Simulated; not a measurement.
# The cost of calculations on CH4BLi

CH4BLi has 7 atoms, and is taken here as neutral and with spin multiplicity 1. A run at the r²SCAN-D4/def2-SVP level (57 basis functions) took 3.6 s, on 2 threads of an Intel Xeon at 2.5 GHz (Skylake/Cascade Lake). Every run below took under ten seconds.

Neighbour distances include: B–C 1.38 Å, Li–C 2.18 Å, Li–B 2.43 Å, C–H 1.08 Å. Single points, run with an electronic-structure code. Each one ran with 2 threads of an Intel Xeon at 2.5 GHz (Skylake/Cascade Lake).

| Method | Basis | Energy (hartree) | Wall time | Notes |
| --- | --- | --- | --- | --- |
| r²SCAN-D4 | def2-SVP (57 functions) | −72.65095 | 3.6 s | no search from other starts |
| HF | STO-3G (19 functions) | −71.32326 | 0.57 s |  |

No ratio is drawn from the two times, since the runs differ in settings.

The r²SCAN-D4/def2-SVP run was launched with `dft run input.yaml --threads 2 --pin off --max-ram 4350MiB --events-out events.jsonl --progress --plain --runs-dir runs`.

Each time is the wall time of a single run on a host shared with other jobs, which makes it rough. The program was a development build of December 2026, and later builds may differ in speed. Unless noted, its times include a search for a lower state from other starts. Results belong to these settings; their convergence is not shown here.
